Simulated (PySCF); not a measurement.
# C3H9GeP: results and run times by method

C3H9GeP (SMILES [PH2][GeH]1[CH2]C[CH2]1) has 14 atoms, and is taken here as neutral and with spin multiplicity 1. An NMR calculation at the B3LYP/pcSseg-1 level (161 basis functions) took 20 s in PySCF, on 1 thread of an Arm Neoverse V2. Every run below took under a minute.

Neighbour distances include: Ge–P 2.33 Å, Ge–C 1.98 Å, C–C 1.55 Å, Ge–H 1.55 Å. NMR calculations, computed with PySCF 2.14.0 (with in-house routines). Settings: pcSseg-1 (161 functions); density fitting.

| Method | Mean C shielding (ppm) | Mean H shielding (ppm) | HOMO–LUMO gap (eV) | Wall time | Hardware |
| --- | --- | --- | --- | --- | --- |
| KT2 | 156.3 | 28.77 | 5.51 | 23 s | 1 thread, Arm Neoverse V2 |
| PBE | 153.5 | 28.83 | 5.55 | 24 s | 1 thread, Arm Neoverse V2 |
| B3LYP | 153.5 | 29.14 | 7.06 | 20 s | 1 thread, Arm Neoverse V2 |
| PBE0 | 160.6 | 29.02 | 7.50 | 26 s | 1 thread, Arm Neoverse V1 |

On like hardware and at like settings, B3LYP took about 0.85 times as long as PBE. A ratio under one can come from fewer iterations or a quieter host. No ratio to PBE is drawn for PBE0, since the runs differ in hardware.

Each time is the wall time of a single run on a shared host, where other jobs can slow it. Results belong to these settings; their convergence is not shown here.
